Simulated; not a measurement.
# InSi2H6Cl: results and run times by method

InSi2H6Cl (SMILES Cl[SiH2][SiH2][InH2]) has 10 atoms, and is taken here as neutral and with spin multiplicity 1. A run at the r²SCAN-D4/def2-SVP level (110 basis functions) needed 2.8 s, on 2 threads of an Intel Xeon Platinum 8259CL (Cascade Lake). Every run below took under ten seconds.

Neighbour distances include: In–Si 2.60 Å, Si–Cl 2.02 Å, Si–Si 2.34 Å, In–H 1.78 to 1.79 Å. Single points, computed with an electronic-structure code. Each run used 2 threads of an Intel Xeon Platinum 8259CL (Cascade Lake).

| Method | Basis | Energy (hartree) | HOMO–LUMO gap (eV) | Wall time | Notes |
| --- | --- | --- | --- | --- | --- |
| r²SCAN-D4 | def2-SVP (110 functions) | −1232.59343 | 3.92 | 2.8 s | no search from other starts; core potential |
| HF | STO-3G (60 functions) | −6712.21528 | – | 0.99 s |  |

No cost ratio is given, since the runs differ in settings.

The r²SCAN-D4/def2-SVP run was launched with `dft run input.yaml --threads 2 --pin off --max-ram 4350MiB --events-out events.jsonl --progress --plain --runs-dir runs`.

Times are wall-clock times, each measured once on a host shared with other jobs, which makes it rough. The times of the program are those of a development build of December 2026. Unless noted, its times include a search for a lower state from other starts. Results belong to these settings; their convergence is not shown here.
